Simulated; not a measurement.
# Ga13P13H30: results and run times by method

Ga13P13H30 has 56 atoms, and is taken here as neutral and with spin multiplicity 3, which need not be its ground state. A run at the PBE0-D4/def2-TZVP level (1285 basis functions) took 96 s, on one NVIDIA H100 GPU and 11 threads of an AMD EPYC 7R13 (Zen 3).

Neighbour distances: Ga–P 2.33 to 2.43 Å, Ga–H 1.57 to 1.58 Å, P–H 1.43 Å. Single points, computed with an electronic-structure code. Settings: no search from other starts; density fitting. Each one ran with one NVIDIA H100 GPU and 11 threads of an AMD EPYC 7R13 (Zen 3).

| Method | Basis | Energy (hartree) | Dipole (D) | Wall time | Notes |
| --- | --- | --- | --- | --- | --- |
| PBE-D4 | def2-TZVP (1285 functions) | −29473.75644 | – | 45 s | unrestricted; started from an earlier run |
| HSE06-D3(BJ) | def2-mTZVPP (969 functions) | −29474.46924 | 6.92 | 1.7 min | restricted open-shell; also forces |
| PBE0-D4 | def2-TZVP (1285 functions) | −29474.66125 | – | 96 s | unrestricted |

No ratio to PBE-D4/def2-TZVP is drawn for HSE06-D3(BJ)/def2-mTZVPP or PBE0-D4/def2-TZVP, since the runs differ in settings.

The PBE0-D4/def2-TZVP run was launched with `dft run in.yaml --threads 11 --pin off --events-out ev --progress --plain --max-ram 174080MiB --backend cuda --devices 0, --max-vram 75GiB`.

Each time is the wall time of a single run on a host shared with other jobs, which makes it rough. The program was a development build of December 2026, and later builds may differ in speed. The results hold for the settings shown, and need not be converged.
